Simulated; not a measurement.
# CH2MgTe at 2 levels of theory: results, times and hardware

CH2MgTe (SMILES C#[Te][MgH]) has 5 atoms, and is taken here as neutral and with spin multiplicity 1. A run at the r²SCAN-D4/def2-SVP level (68 basis functions) finished in 1.2 s, on 2 threads of an Intel Xeon at 2.7 GHz. Every run below took under ten seconds.

Neighbour distances: Mg–Te 2.61 Å, C–Te 1.99 Å, Mg–H 1.70 Å, C–H 1.10 Å. Single points, run with an electronic-structure code. Hardware for each run: 2 threads of an Intel Xeon at 2.7 GHz.

| Method | Basis | Energy (hartree) | Wall time | Notes |
| --- | --- | --- | --- | --- |
| r²SCAN-D4 | def2-SVP (68 functions) | −507.21885 | 1.2 s | no search from other starts; core potential |
| HF | STO-3G (43 functions) | −6782.67107 | 0.37 s |  |

No ratio is drawn from the two times, since the runs differ in settings.

The r²SCAN-D4/def2-SVP run was launched with `dft run input.yaml --threads 2 --pin off --max-ram 4350MiB --events-out events.jsonl --progress --plain --runs-dir runs`.

Times are wall-clock times, each measured once on a host shared with other jobs, which makes it rough. The times of the program are those of a development build of December 2026. Unless noted, its times include a search for a lower state from other starts. Results belong to these settings; their convergence is not shown here.
